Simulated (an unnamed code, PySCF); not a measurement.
# What MP2 cost for C2H3F2

C2H3F2 (SMILES F[CH]CF) has 7 atoms, and is taken here as neutral and with spin multiplicity 2. A run at the MP2/def2-TZVPP level (166 basis functions) took 11 s in the unnamed code, on 1 thread of an Intel Xeon at 2.5 GHz (Skylake/Cascade Lake).

Neighbour distances: C–F 1.34 to 1.41 Å, C–C 1.47 Å, C–H 1.10 to 1.11 Å. Single points, run with the unnamed code. Settings: unrestricted. Each one ran with 1 thread of an Intel Xeon at 2.5 GHz (Skylake/Cascade Lake).

| Method | Basis | Energy (hartree) | Correlation energy (hartree) | Wall time | Notes |
| --- | --- | --- | --- | --- | --- |
| MP2 | def2-TZVPP (166 functions) | −277.21995 | −0.80501 | 11 s | 4 frozen orbitals |
| CCSD(T) | def2-SVP (71 functions) | −276.73588 | −0.66204 | 29 s | 4 frozen orbitals |

No ratio is drawn from the two times, since the runs differ in settings.

Another geometry was used too. Neighbour distances: C–F 1.33 to 1.39 Å, C–C 1.47 Å, C–H 1.09 to 1.10 Å. Single points, run with PySCF 2.14.0 (with in-house routines). Settings: unrestricted; density fitting. Hardware for each run: 1 thread of an Arm Neoverse V1.

| Method | Basis | Energy (hartree) | Dipole (D) |
| --- | --- | --- | --- |
| TPSS-D3(BJ) | def2-TZVPD (181 functions) | −277.78179 | 1.74 |
| M06-2X | cc-pVTZ (162 functions) | −277.62844 | 1.92 |

The MP2/def2-TZVPP run was launched with `dft run input.yaml --threads 1 --pin off --max-ram 2610MiB --events-out events.jsonl --progress --plain --runs-dir runs`.

Each time is the wall time of a single run on a shared host, where other jobs can slow it. The times of the unnamed code are those of a development build of December 2026. Unless noted, its times include a search for a lower state from other starts. The results hold for the settings shown, and need not be converged.
